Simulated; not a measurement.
# Mo2Si at 10 levels of theory: results, times and hardware

Mo2Si has 3 atoms, and is taken here as neutral and with spin multiplicity 5, which need not be its ground state. A run at the CCSD(T)/def2-TZVPP level (154 basis functions) finished in 56 s, on 4 threads of an AMD EPYC 7B13 (Zen 3), building on an earlier run. Every run below took under a minute.

Neighbour distances: Mo–Mo 2.24 Å, Mo–Si 2.34 Å. Single points, computed with an electronic-structure code. Settings: unrestricted; no search from other starts; core potential; started from an earlier run. Each one ran with 4 threads of an AMD EPYC 7B13 (Zen 3).

| Method | Basis | Energy (hartree) | Correlation energy (hartree) | Wall time | Notes |
| --- | --- | --- | --- | --- | --- |
| PBE-D4 | def2-TZVP (117 functions) | −425.71053 | – | 2.2 s |  |
| B97M-V | def2-TZVP (117 functions) | −425.68884 | – | 18 s |  |
| r²SCAN-D4 | def2-TZVP (117 functions) | −425.81932 | – | 5.0 s |  |
| CAM-B3LYP-D4 | def2-TZVP (117 functions) | −425.63479 | – | 13 s |  |
| LC-ωPBE | def2-TZVP (117 functions) | −425.61289 | – | 11 s |  |
| r²SCAN0-D4 | def2-TZVP (117 functions) | −425.69281 | – | 20 s |  |
| PBE-QIDH | def2-TZVP (117 functions) | −425.32146 | – | 11 s | 5 frozen orbitals |
| MP2 | def2-TZVP (117 functions) | −424.69915 | −0.85787 | 3.0 s | 5 frozen orbitals |
| RPA@PBE | def2-TZVP (117 functions) | −425.09009 | −1.37504 | 2.7 s | 5 frozen orbitals |
| CCSD(T) | def2-TZVPP (154 functions) | −424.97780 | −1.12985 | 56 s | 5 frozen orbitals |

No ratio to PBE-D4/def2-TZVP is drawn for the higher levels, because of different settings or a start from an earlier run. ⟨S²⟩ of the unrestricted determinant reaches 8.31, against 6.00 for a pure spin state. The T1 diagnostic reaches 0.096, so coupled cluster is less dependable here than usual.

The CCSD(T)/def2-TZVPP run was launched with `dft run in.yaml --threads 4 --pin off --events-out ev --progress --plain --max-ram 3916MiB`.

Each time is the wall time of a single run on a shared host, where other jobs can slow it. The program was a development build of December 2026, and later builds may differ in speed. The results hold for the settings shown, and need not be converged.
